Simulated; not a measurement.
# What PBEsol and HSE06 cost for Si23

The system is a supercell of composition Si23 with a charge of −1 per cell. A run at the HSE06 level (23 atoms, 1×1×1 shifted k mesh) took 7.5 s, on one NVIDIA H100 GPU and 4 threads of an AMD EPYC 7R13 (Zen 3).

Cell: 23 atoms, edges of 7.683, 7.683 and 11.525 Å, angles of 60°, 20.92 Å³ per atom. Single point with forces, populations and analysis of states, computed with an electronic-structure code. Settings: plane waves to 420 eV with PAW; a 1×1×1 shifted k mesh; spin-polarised; symmetry off. HSE06 took 7.5 s on one NVIDIA H100 GPU and 4 threads of an AMD EPYC 7R13 (Zen 3). Result: largest force 0.175 eV/Å.

At one k point in this cell, the results of HSE06 may be off.

Starting cell: 23 atoms, edges of 7.683, 7.683 and 11.525 Å, angles of 60°, 20.92 Å³ per atom. Its atoms' positions may differ from those above. Relaxation of the atoms, run with an electronic-structure code. Further output: populations. Settings: plane waves to 420 eV with PAW; a 1×1×1 shifted k mesh; spin-polarised; symmetry off. PBEsol took 5.7 s on one NVIDIA H100 GPU and 4 threads of an AMD EPYC 7R13 (Zen 3). Result: gap 0.16 eV, net moment 1.00 μB.

The HSE06 run was launched with `dft run in.yaml --threads 4 --pin off --max-ram 42750MiB --runs-dir r --events-out ev --progress --plain --backend cuda --devices 0, --max-vram 37GiB`.

Times are wall-clock times, each measured once on a host shared with other jobs, which makes it rough. Other jobs may have used the GPU too. The program was a development build of December 2026, and later builds may differ in speed. With spin, its times can include a search for a lower state. Gaps lie between the cell's highest filled and lowest empty level on the k mesh. The 1×1×1 mesh is coarse, and a denser one would cost more. The results hold for the settings shown, and need not be converged.
